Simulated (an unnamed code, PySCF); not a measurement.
# CH5NSn at 15 levels of theory: results, times and hardware

CH5NSn (SMILES N=[CH][SnH3]) has 8 atoms, and is taken here as neutral and with spin multiplicity 1. A run at the CCSD(T)/def2-TZVPP level (182 basis functions) took 69 s in the unnamed code, on 2 threads of an Arm Neoverse V1.

Neighbour distances include: Sn–C 2.16 Å, C–N 1.26 Å, Sn–H 1.70 to 1.71 Å, N–H 1.02 Å. Single points, run with the unnamed code. Settings: core potential. Hardware for each run: 2 threads of an Arm Neoverse V1.

| Method | Basis | Energy (hartree) | Correlation energy (hartree) | HOMO–LUMO gap (eV) | Dipole (D) | Wall time | Notes |
| --- | --- | --- | --- | --- | --- | --- | --- |
| LDA | def2-TZVPP (182 functions) | −308.95515 | – | 3.72 | – | 1.8 s |  |
| BLYP-D4 | def2-TZVPP (182 functions) | −310.05834 | – | 3.93 | – | 2.1 s |  |
| B97M-V | def2-TZVPP (182 functions) | −310.13581 | – | 4.60 | – | 8.5 s |  |
| r²SCAN-D4 | def2-TZVPP (182 functions) | −310.16206 | – | 4.35 | 1.74 | 5.5 s | also forces |
| CAM-B3LYP-D4 | def2-TZVPP (182 functions) | −310.07904 | – | 8.90 | – | 3.0 s |  |
| HSE06-D4 | def2-TZVPP (182 functions) | −310.02417 | – | 5.55 | – | 2.9 s |  |
| PBE0-D4 | def2-TZVPP (182 functions) | −310.03172 | – | 6.33 | – | 2.6 s |  |
| PBE-QIDH | def2-TZVPP (182 functions) | −309.81568 | – | – | – | 5.0 s | 6 frozen orbitals |
| MP2 | def2-QZVPP (346 functions) | −309.49769 | −0.93700 | – | – | 18 s | 6 frozen orbitals |
| RPA@PBE | def2-TZVPP (182 functions) | −309.61068 | −1.09981 | – | – | 5.5 s | 6 frozen orbitals |
| CCSD(T) | def2-TZVPP (182 functions) | −309.30515 | −0.75068 | – | – | 69 s | 6 frozen orbitals |

On like hardware and at like settings, PBE-QIDH/def2-TZVPP took about 2.9 times as long as LDA/def2-TZVPP, RPA@PBE/def2-TZVPP about 3.1 times and CCSD(T)/def2-TZVPP about 39 times. No ratio to LDA/def2-TZVPP is drawn for r²SCAN-D4/def2-TZVPP or MP2/def2-QZVPP, since the runs differ in settings.

Neighbour distances include: Sn–C 2.16 Å, C–N 1.26 Å, Sn–H 1.70 to 1.71 Å, N–H 1.02 Å. The geometry need not be a minimum. Single points, run with PySCF 2.14.0. Settings: core potential. Each one ran with 1 thread of an Intel Xeon at 2.5 GHz (Skylake/Cascade Lake).

| Method | Basis | Energy (hartree) | Correlation energy (hartree) | HOMO–LUMO gap (eV) | Dipole (D) | Notes |
| --- | --- | --- | --- | --- | --- | --- |
| SVWN5 | def2-TZVP (142 functions) | −308.96492 | – | 3.73 | 1.79 | also forces |
| TPSS | def2-TZVP (142 functions) | −310.07232 | – | 4.21 | 1.74 | also forces |
| HF | def2-SVP (79 functions) | −308.43237 | – | 13.62 | 1.88 | also forces |
| PBE0 | def2-SVP (79 functions) | −309.90769 | – | 6.40 | 1.73 | also forces |
| MP2 | def2-TZVPPD (215 functions) | −309.25922 | −0.70416 | – | – | 6 frozen orbitals; density fitting |

The CCSD(T)/def2-TZVPP run was launched with `dft run in.yaml --threads 2 --pin off --events-out ev --progress --plain --max-ram 4352MiB`.

Times are wall-clock times, each measured once on a shared host, where other jobs can slow it. The unnamed code was a development build of December 2026, and later builds may differ in speed. Unless noted, its times include a search for a lower state from other starts. Results belong to these settings; their convergence is not shown here.
